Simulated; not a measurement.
# What r²SCAN and CCSD(T) cost for CHGeS

CHGeS (SMILES [S][C]#[GeH]) has 4 atoms, and is taken here as neutral and with spin multiplicity 2. A run at the CCSD(T)/def2-SVP level (69 basis functions) finished in 7.8 s, on 1 thread of an Arm Neoverse V1. Every run below took under a minute.

Neighbour distances: Ge–C 1.90 Å, C–S 1.55 Å, Ge–H 1.60 Å. Single points, run with an electronic-structure code. Settings: unrestricted. Each one ran with 1 thread of an Arm Neoverse V1.
- PBE0 (def2-TZVPD, 146 functions; also forces): 12 s; energy −2513.39826 hartree, dipole 0.41 D
- MP2 (def2-TZVPP, 135 functions; 15 frozen orbitals): 22 s; energy −2511.83324 hartree, correlation energy −0.54196 hartree
- CCSD(T) (def2-SVP, 69 functions; 15 frozen orbitals): 7.8 s; energy −2511.34252 hartree, correlation energy −0.50014 hartree

No ratio to PBE0/def2-TZVPD is drawn for MP2/def2-TZVPP or CCSD(T)/def2-SVP, since the runs differ in settings.

Another geometry was used too. Neighbour distances: Ge–C 1.88 Å, C–S 1.56 Å, Ge–H 1.60 Å. Single point, computed with an electronic-structure code. Settings: def2-SVP (69 functions); unrestricted; no search from other starts. r²SCAN-D4 took 3.3 s on 1 thread of an Arm Neoverse V1. Result: energy −2513.35646 hartree.

The CCSD(T)/def2-SVP run was launched with `dft run input.yaml --threads 1 --pin off --max-ram 2610MiB --events-out events.jsonl --progress --plain --runs-dir runs`.

Times are wall-clock times, each measured once on a host shared with other jobs, which makes it rough. The times of the program are those of a development build of December 2026. Unless noted, its times include a search for a lower state from other starts. The results hold for the settings shown, and need not be converged.
